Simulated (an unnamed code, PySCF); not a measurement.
# What r²SCAN cost for C4HFN2Se

C4HFN2Se (SMILES N#Cc1[se]ncc1F) has 9 atoms, and is taken here as neutral and with spin multiplicity 1. A TDDFT calculation at the PBE0/def2-SVPD level (192 basis functions) finished in PySCF, on 1 thread of an Arm Neoverse V1.

Neighbour distances include: N–Se 1.77 Å, C–Se 1.87 Å, C–F 1.33 Å, C–N 1.15 to 1.30 Å. Single points, run with the unnamed code. Hardware for each run: 4 threads of an Arm Neoverse V1.
- r²SCAN-D4 (def2-SVP, 135 functions; no search from other starts): 2.1 s; energy −2763.11254 hartree
- HF (STO-3G, 54 functions): 0.28 s; energy −2729.20983 hartree

No ratio is drawn from the two times, since the runs differ in settings.

Neighbour distances include: N–Se 1.77 Å, C–Se 1.87 Å, C–F 1.33 Å, C–N 1.15 to 1.30 Å. TDDFT calculation with polarisability, computed with PySCF 2.14.0 (with in-house routines). Settings: def2-SVPD (192 functions); density fitting; PBE0 (6 singlets and 2 triplets). Result: lowest singlet excitation 4.74 eV, HOMO–LUMO gap 5.40 eV.

The r²SCAN-D4/def2-SVP run was launched with `dft run input.yaml --threads 4 --pin off --max-ram 7830MiB --events-out events.jsonl --progress --plain --runs-dir runs`.

Each time is the wall time of a single run on a shared host, where other jobs can slow it. The unnamed code was a development build of December 2026, and later builds may differ in speed. Unless noted, its times include a search for a lower state from other starts. Results belong to these settings; their convergence is not shown here.
